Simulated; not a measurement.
# What PBE and CCSDT(Q) cost for GaP2H

GaP2H has 4 atoms, and is taken here with a charge of +1 and with spin multiplicity 4, which need not be its ground state. A run at the CCSDT(Q)/cc-pVDZ level (68 basis functions) took 89 s, on 1 thread of an Arm Neoverse V2. Every run below took under five minutes.

Neighbour distances: Ga–P 2.31 Å, P–P 2.10 Å, P–H 1.43 Å. Single points, computed with an electronic-structure code. Settings: unrestricted. Each one ran with 1 thread of an Arm Neoverse V2.

| Method | Basis | Energy (hartree) | Correlation energy (hartree) | Wall time | Notes |
| --- | --- | --- | --- | --- | --- |
| PBE | cc-pVDZ (68 functions) | −2607.16328 | – | 14 s |  |
| r²SCAN | cc-pVDZ (68 functions) | −2607.69954 | – | 21 s |  |
| HF | cc-pVDZ (68 functions) | −2604.97893 | – | 7.5 s |  |
| B3LYP | cc-pVDZ (68 functions) | −2607.85256 | – | 12 s |  |
| PBE0 | cc-pVDZ (68 functions) | −2607.25864 | – | 11 s |  |
| ωB97M-V | cc-pVDZ (68 functions) | −2607.61817 | – | 46 s |  |
| B2PLYP | cc-pVDZ (68 functions) | −2607.08744 | – | 13 s | 24 frozen orbitals |
| MP2 | STO-3G (37 functions) | −2575.24752 | −0.05652 | 14 s | 24 frozen orbitals; also forces |
| RPA@PBE | cc-pVDZ (68 functions) | −2605.35940 | −0.42117 | 26 s | 24 frozen orbitals |
| CCSD(T) | cc-pVDZ (68 functions) | −2605.24270 | −0.26377 | 31 s | 24 frozen orbitals |
| CCSDT(Q) | cc-pVDZ (68 functions) | −2605.24519 | −0.26626 | 89 s | 24 frozen orbitals |

No ratio to PBE/cc-pVDZ is drawn for the higher levels, because of different settings or searches for a lower state. ⟨S²⟩ of the unrestricted determinant reaches 4.47, against 3.75 for a pure spin state. CCSDT(Q)/cc-pVDZ lies 2.49 millihartree below CCSD(T)/cc-pVDZ.

The CCSDT(Q)/cc-pVDZ run was launched with `dft run in.yaml --threads 1 --pin off --events-out ev --progress --plain --max-ram 2393MiB`.

Each time is the wall time of a single run on a shared host, where other jobs can slow it. The times of the program are those of a development build of December 2026. Unless noted, its times include a search for a lower state from other starts. Results belong to these settings; their convergence is not shown here.
